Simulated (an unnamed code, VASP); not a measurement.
# Timings for PdGe2S3: r²SCAN

The system is a crystal of composition PdGe2S3. A relaxation of cell and atoms at the r²SCAN+rVV10 level (6 atoms, 6×6×6 k mesh) took 49 min in VASP, with 1 MPI rank on an AMD EPYC (Zen 5).

Starting cell: 6 atoms, space group R-3m, edges of 4.911 Å, angles of 86.7°, 19.65 Å³ per atom. Relaxation of cell and atoms, run with VASP 6.6.1. Settings: plane waves to 600 eV with PAW (Ge_d, Pd, S); a 6×6×6 k mesh; no spin polarisation. r²SCAN+rVV10 took 49 min with 1 MPI rank on an AMD EPYC (Zen 5). Result: relaxed volume 20.36 Å³/atom, no gap.

The time of r²SCAN+rVV10 includes a first step with PBE, which took 80 s.

Starting cell: 6 atoms, space group P1, edges of 4.846, 4.880 and 4.932 Å, angles of 86.3°, 86.3° and 86.5°, 19.33 Å³ per atom. Relaxation of cell and atoms, computed with the unnamed code. Settings: plane waves to 420 eV with PAW; a 4×4×4 k mesh; no spin polarisation; PBEsol. Result: relaxed volume 19.29 Å³/atom, no gap.

Each step of the r²SCAN+rVV10 run was launched with `mpirun -np 1 vasp_std > vasp.out`.

Each time is the wall time of a single run on a host shared with other jobs, which makes it rough. The unnamed code was a development build of December 2026. The results hold for the settings shown, and need not be converged.
